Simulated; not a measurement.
# What r²SCAN and CCSD(T) cost for C2H5GeO

C2H5GeO (SMILES C[CH]=[Ge][OH]) has 9 atoms, and is taken here as neutral and with spin multiplicity 2. A run at the CCSD(T)/def2-SVP level (99 basis functions) needed 60 s, on 2 threads of an Intel Xeon at 2.5 GHz (Skylake/Cascade Lake). Every run below took under five minutes.

Neighbour distances include: Ge–O 1.85 Å, Ge–C 1.98 Å, C–C 1.49 Å, O–H 0.98 Å. Single points, run with an electronic-structure code. Settings: unrestricted. Hardware for each run: 2 threads of an Intel Xeon at 2.5 GHz (Skylake/Cascade Lake).

| Method | Basis | Energy (hartree) | Correlation energy (hartree) | Wall time | Notes |
| --- | --- | --- | --- | --- | --- |
| MP2 | def2-TZVPP (211 functions) | −2229.70471 | −0.79610 | 45 s | 12 frozen orbitals |
| CCSD(T) | def2-SVP (99 functions) | −2229.17541 | −0.71597 | 60 s | 12 frozen orbitals |

No cost ratio is given, since the runs differ in settings.

Another geometry was used too. Neighbour distances include: Ge–O 1.77 Å, Ge–C 2.00 Å, C–C 1.48 Å, O–H 0.96 Å. Single point, computed with an electronic-structure code. Settings: def2-SVP (99 functions); unrestricted; no search from other starts. r²SCAN-D4 took 9.1 s on 2 threads of an Intel Xeon at 2.5 GHz (Skylake/Cascade Lake). Result: energy −2230.93091 hartree.

The CCSD(T)/def2-SVP run was launched with `dft run input.yaml --threads 2 --pin off --max-ram 4350MiB --events-out events.jsonl --progress --plain --runs-dir runs`.

Each time is the wall time of a single run on a host shared with other jobs, which makes it rough. The times of the program are those of a development build of December 2026. Unless noted, its times include a search for a lower state from other starts. Results belong to these settings; their convergence is not shown here.
